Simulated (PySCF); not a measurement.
# Timings for C4H2N4: PBE0 and B3LYP

C4H2N4 (SMILES N#Cc1cnnnc1) has 10 atoms, and is taken here as neutral and with spin multiplicity 1. An NMR calculation at the B3LYP/pcSseg-1 level (146 basis functions) finished in 13 s in PySCF, on 1 thread of an Arm Neoverse V1.

Neighbour distances: N–N 1.29 Å, C–N 1.15 to 1.32 Å, C–C 1.40 to 1.41 Å, C–H 1.08 Å. NMR calculations, run with PySCF 2.14.0 (with in-house routines). Settings: pcSseg-1 (146 functions); density fitting. Hardware for each run: 1 thread of an Arm Neoverse V1.
- B3LYP (continuum solvent, acetonitrile): 13 s; mean C shielding 44.2 ppm, mean H shielding 22.22 ppm, HOMO–LUMO gap 4.47 eV
- PBE0 (also field gradients and a triplet excitation): 16 s; mean C shielding 52.7 ppm, mean H shielding 22.40 ppm, HOMO–LUMO gap 4.67 eV

No ratio is drawn from the two times, since the runs differ in settings.

Each time is the wall time of a single run on a host shared with other jobs, which makes it rough. The results hold for the settings shown, and need not be converged.
